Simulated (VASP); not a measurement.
# MgO: convergence, elastic tensor

MgO, Fm-3m (no. 225), 2 atoms in the cell. PBE, elastic tensor by finite differences; PAW potentials Mg, O (PBE set). VASP 6.6.1.

Wanted: bulk modulus within 1.5 %; shear modulus within 3 %; lowest eigenvalue of the elastic tensor within 5 %.

Geometry: relaxed with this functional.

POSCAR:
```
MgO
1.0
    0.0000000000      2.1224049086      2.1224049086
    2.1224049086      0.0000000000      2.1224049086
    2.1224049086      2.1224049086      0.0000000000
Mg O
1 1
Direct
    0.0000000000      0.0000000000      0.0000000000
    0.5000000000      0.5000000000      0.5000000000
```

The series start from Plane-wave cutoff (eV): 600; k mesh: 10x10x10; SCF threshold (eV): 1e-7; Displacements: NFREE 2, POTIM 0.015; Projectors in real space: False. Each series keeps the choices made before it, and each single choice may use up half of a tolerance.

On the elastic constants: by a convention, VASP's IBRION = 6 tables leave the cell's pressure out of the nine constants of the upper-left block (C11, C12, …, C33), while the moduli follow from the slopes of stress against strain, which include it. A cell that was relaxed at other settings is under some stress, which a low cutoff or a coarse mesh can make large. So each run's own pressure, from the first "in kB" line of its OUTCAR, was added to those nine before the moduli below were worked out. For the runs in the tables it lies between −4.8 and 0.23 GPa (negative under tension).

## Plane-wave cutoff (eV)

| Plane-wave cutoff (eV) | Bulk modulus (GPa) | Shear modulus (GPa) | Lowest eigenvalue of the elastic tensor (GPa) |
|---|---|---|---|
| 400 | 183.7 | 143 | 164.6 |
| 480 | 158.3 | 123.7 | 146.3 |
| 600 | 151.9 | 120.2 | 143.2 |
| 720 | 154 | 121.2 | 144.3 |
| 880 (reference) | 153.8 | 120.6 | 143.7 |

Chosen: 720, the loosest value from which every tighter one stays within half of the tolerance.

## k mesh

| k mesh | Bulk modulus (GPa) | Shear modulus (GPa) | Lowest eigenvalue of the elastic tensor (GPa) |
|---|---|---|---|
| 6x6x6 | 154.1 | 121.3 | 144.3 |
| 8x8x8 | 154 | 121.3 | 144.3 |
| 10x10x10 | 154 | 121.2 | 144.3 |
| 14x14x14 (reference) | 154 | 121.2 | 144.3 |

Chosen: 6x6x6.

## SCF threshold (eV)

| SCF threshold (eV) | Bulk modulus (GPa) | Shear modulus (GPa) | Lowest eigenvalue of the elastic tensor (GPa) | Time (s) |
|---|---|---|---|---|
| 0.001 | 156.2 | 117.1 | 144 | 44 |
| 0.0001 | 156 | 121.1 | 143.6 | 49 |
| 1e-5 | 154.9 | 121.2 | 144.3 | 59 |
| 1e-7 (reference) | 154.1 | 121.3 | 144.3 | 72 |

Chosen: 1e-5.

## Displacements

| Displacements | Bulk modulus (GPa) | Shear modulus (GPa) | Lowest eigenvalue of the elastic tensor (GPa) | Time (s) |
|---|---|---|---|---|
| NFREE 2, POTIM 0.015 | 154.9 | 121.2 | 144.3 | 59 |
| NFREE 4 | 152.4 | 121.2 | 144.9 | 104 |
| NFREE 1 | 144.5 | 115.6 | 144.2 | 42 |
| POTIM 0.005 | crashed | crashed | crashed | 26 |
| POTIM 0.03 | 155.4 | 122.1 | 144.5 | 81 |

Chosen: NFREE 2, POTIM 0.015; no other choice that stays within half of the tolerance saves 30 % of the time.

VASP's message at the runs that stop: IBZKPT: not all point group operations associated with the symmetry operators of the crystalline lattice are members of the point group of the reciprocal lattice.

## Projectors in real space

| Projectors in real space | Bulk modulus (GPa) | Shear modulus (GPa) | Lowest eigenvalue of the elastic tensor (GPa) | SCF iterations | Time (s) |
|---|---|---|---|---|---|
| False | 154.9 | 121.2 | 144.3 | 98 | 59 |
| Auto | 155.2 | 121.9 | 145.3 | 98 | 90 |

Chosen: False.

## All choices together

| Input | Bulk modulus (GPa) | Shear modulus (GPa) | Lowest eigenvalue of the elastic tensor (GPa) |
|---|---|---|---|
| program defaults, k mesh 6x6x6 (naive) | 183.9 | 139.5 | 158.8 |
| chosen settings | 154.9 | 121.2 | 144.3 |
| reference settings throughout | 153.8 | 120.6 | 143.7 |

The tolerance is met.

## The input

INCAR:
```
PREC = Accurate ; ENCUT = 720
EDIFF = 1E-5 ; ISMEAR = 0
SIGMA = 0.02 ; LREAL = F
LASPH = T ; ALGO = Normal
NELM = 120 ; LWAVE = F
LCHARG = F ; GGA = PE
IBRION = 6 ; NFREE = 2
POTIM = 0.015 ; NSW = 1
ISIF = 3 ; KPAR = 2
```

KPOINTS:
```
Automatic mesh
0
Gamma
  6 6 6
  0 0 0
```

Commands:
```
cat potpaw_PBE.64/Mg/POTCAR potpaw_PBE.64/O/POTCAR > POTCAR
mpirun -np 2 vasp_std > vasp.out
```

Limits: differences of forces, stresses or dipoles magnify SCF noise, so a threshold of 1e-7 eV is safer than a looser one that happens to pass; the cell was relaxed beforehand at a higher cutoff and on a dense mesh; whether these settings would do for relaxing it wasn't tried.

The chosen input took VASP 6.6.1 59 s on 2 cores (Intel Xeon Platinum 8375C @ 2.90GHz (Ice Lake)), a shared host.

## An input that fails: one k point for a small cell

It runs to its end, but against the unchanged starting input it is off by 84 % in the bulk modulus, 66 % in the shear modulus, 66 % in the lowest eigenvalue of the elastic tensor.

k mesh: 10 × 10 × 10 becomes 1 × 1 × 1.

Changes against the starting input:
```
- KPAR = 2
+ KPAR = 1
```
